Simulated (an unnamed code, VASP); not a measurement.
# Timings for EuN: PBE, HSE06 and more

The system is a crystal of composition EuN. A run at the HSE06 level (2 atoms, 8×8×8 k mesh) finished in 3.9 min in the unnamed code, on 2 threads of an Arm Neoverse V2, building on an earlier run.

Cell: 2 atoms, space group Pm-3m, edges of 3.160 Å, angles of 90°, 15.78 Å³ per atom. Single points with forces, stress and populations, run with the unnamed code. Settings: plane waves to 420 eV with PAW. Each one ran with 2 threads of an Arm Neoverse V2.
- PBE+U (10×10×10 mesh; U = 6 eV on Eu; no spin polarisation): 7.8 s; no gap, pressure −11.5 GPa
- HSE06 (8×8×8 mesh; spin-polarised; started from an earlier run; also fields on a grid): 3.9 min; no gap, pressure −9.8 GPa, net moment 6.00 μB

No cost ratio is given, since the runs differ in settings.

Another cell: 2 atoms, space group Pm-3m, edges of 3.073 Å, angles of 90°, 14.51 Å³ per atom. Single points with populations, run with VASP 6.6.1. Settings: a 12×12×12 k mesh; spin-polarised. Hardware for each run: 1 MPI rank on an Intel Xeon.
- PBE (plane waves to 600 eV with PAW (Eu, N); also fields on a grid): no gap, pressure 0.0 GPa, net moment 6.00 μB
- r²SCAN (plane waves to 800 eV with PAW (Eu, N)): no gap, pressure −1.2 GPa, net moment 6.00 μB

The HSE06 run was launched with `dft run input.yaml --threads 2 --pin off --max-ram 2662MiB --backend cpu --events-out ev --progress --plain --runs-dir out`.

Times are wall-clock times, each measured once on a shared host, where other jobs can slow it. The times of the unnamed code are those of a development build of December 2026. With spin, its times can include a search for a lower state. The results hold for the settings shown, and need not be converged.
